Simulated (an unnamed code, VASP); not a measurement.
# The cost of calculations on NaPbF5

The system is a crystal of composition NaPbF5. A relaxation of cell and atoms at the r²SCAN+rVV10 level (7 atoms, 6×6×4 k mesh) needed 41 min in VASP, with 1 MPI rank on an Intel Xeon.

Starting cell: 7 atoms, space group P4/mmm, edges of 3.702, 3.702 and 5.823 Å, angles of 90°, 11.40 Å³ per atom. Relaxation of cell and atoms, computed with VASP 6.6.1. Settings: plane waves to 660 eV with PAW (F, Na_pv, Pb_d); a 6×6×4 k mesh; no spin polarisation. r²SCAN+rVV10 took 41 min with 1 MPI rank on an Intel Xeon. Result: relaxed volume 10.94 Å³/atom, no gap.

The time of r²SCAN+rVV10 includes a first relaxation with PBE, which took 3.9 min.

Starting cell: 7 atoms, space group P1, edges of 3.695, 3.710 and 5.752 Å, angles of 90.1°, 90.3° and 91.4°, 11.26 Å³ per atom. Relaxation of cell and atoms, run with the unnamed code. Settings: plane waves to 420 eV with PAW; a 6×6×4 k mesh; no spin polarisation; PBEsol. Result: relaxed volume 14.73 Å³/atom, gap 2.04 eV.

Each step of the r²SCAN+rVV10 run was launched with `mpirun -np 1 vasp_std > vasp.out`.

Each time is the wall time of a single run on a shared host, where other jobs can slow it. Gaps are read on the k mesh, which can miss the band edges. The results hold for the settings shown, and need not be converged.
